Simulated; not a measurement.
# C2SeTe at 2 levels of theory: results, times and hardware

C2SeTe has 4 atoms, and is taken here as neutral and with spin multiplicity 1. A run at the r²SCAN-D4/def2-SVP level (86 basis functions) finished in 1.7 s, on 2 threads of an Arm Neoverse V1. Every run below took under ten seconds.

Neighbour distances: Te–Se 2.47 Å, C–Te 2.21 Å, C–Se 1.99 Å, C–C 1.43 Å. Single points, computed with an electronic-structure code. Each run used 2 threads of an Arm Neoverse V1.

| Method | Basis | Energy (hartree) | Wall time | Notes |
| --- | --- | --- | --- | --- |
| r²SCAN-D4 | def2-SVP (86 functions) | −2745.29584 | 1.7 s | no search from other starts; core potential |
| HF | STO-3G (55 functions) | −8995.26822 | 0.46 s |  |

No cost ratio is given, since the runs differ in settings.

The r²SCAN-D4/def2-SVP run was launched with `dft run input.yaml --threads 2 --pin off --max-ram 4350MiB --events-out events.jsonl --progress --plain --runs-dir runs`.

Each time is the wall time of a single run on a shared host, where other jobs can slow it. The program was a development build of December 2026, and later builds may differ in speed. Unless noted, its times include a search for a lower state from other starts. The results hold for the settings shown, and need not be converged.
